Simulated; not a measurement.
# AlB2H5O: results and run times by method

AlB2H5O (SMILES [BH2][AlH][BH]O) has 9 atoms, and is taken here as neutral and with spin multiplicity 1. A run at the CCSD(T)/def2-TZVPP level (205 basis functions) took 64 s, on 2 threads of an Intel Xeon Platinum 8488C (Sapphire Rapids). Every run below took under five minutes.

Neighbour distances include: Al–B 2.11 to 2.15 Å, B–O 1.36 Å, Al–H 1.60 Å, O–H 0.96 Å. Single points, run with an electronic-structure code. Each one ran with 2 threads of an Intel Xeon Platinum 8488C (Sapphire Rapids).

| Method | Basis | Energy (hartree) | Correlation energy (hartree) | HOMO–LUMO gap (eV) | Dipole (D) | Wall time | Notes |
| --- | --- | --- | --- | --- | --- | --- | --- |
| BLYP-D4 | def2-TZVPP (205 functions) | −370.34802 | – | 2.56 | – | 2.6 s |  |
| revPBE-D4 | def2-TZVPP (205 functions) | −370.29799 | – | 2.57 | – | 2.4 s |  |
| B97M-V | def2-TZVPP (205 functions) | −370.31653 | – | 2.89 | – | 7.5 s |  |
| r²SCAN-D4 | def2-TZVPP (205 functions) | −370.27082 | – | 3.01 | 2.05 | 4.7 s | also forces |
| HSE06-D4 | def2-TZVPP (205 functions) | −370.09250 | – | 3.78 | – | 7.5 s |  |
| LC-ωPBE | def2-TZVPP (205 functions) | −370.20255 | – | 9.44 | – | 5.5 s |  |
| PBE0-D4 | def2-TZVPP (205 functions) | −370.10641 | – | 4.56 | – | 3.1 s |  |
| B2PLYP | def2-TZVPP (205 functions) | −370.15413 | – | – | – | 7.0 s | 8 frozen orbitals |
| MP2 | def2-QZVPP (391 functions) | −369.65329 | −0.54919 | – | – | 33 s | 8 frozen orbitals |
| RPA@PBE | def2-TZVPP (205 functions) | −369.96077 | −0.91753 | – | – | 5.5 s | 8 frozen orbitals |
| CCSD(T) | def2-TZVPP (205 functions) | −369.66797 | −0.57698 | – | – | 64 s | 8 frozen orbitals |

On like hardware and at like settings, B2PLYP/def2-TZVPP took about 2.7 times as long as BLYP-D4/def2-TZVPP, RPA@PBE/def2-TZVPP about 2.1 times and CCSD(T)/def2-TZVPP about 24 times. No ratio to BLYP-D4/def2-TZVPP is drawn for r²SCAN-D4/def2-TZVPP or MP2/def2-QZVPP, since the runs differ in settings.

The CCSD(T)/def2-TZVPP run was launched with `dft run in.yaml --threads 2 --pin off --events-out ev --progress --plain --max-ram 4352MiB`.

Each time is the wall time of a single run on a shared host, where other jobs can slow it. The times of the program are those of a development build of December 2026. Unless noted, its times include a search for a lower state from other starts. The results hold for the settings shown, and need not be converged.
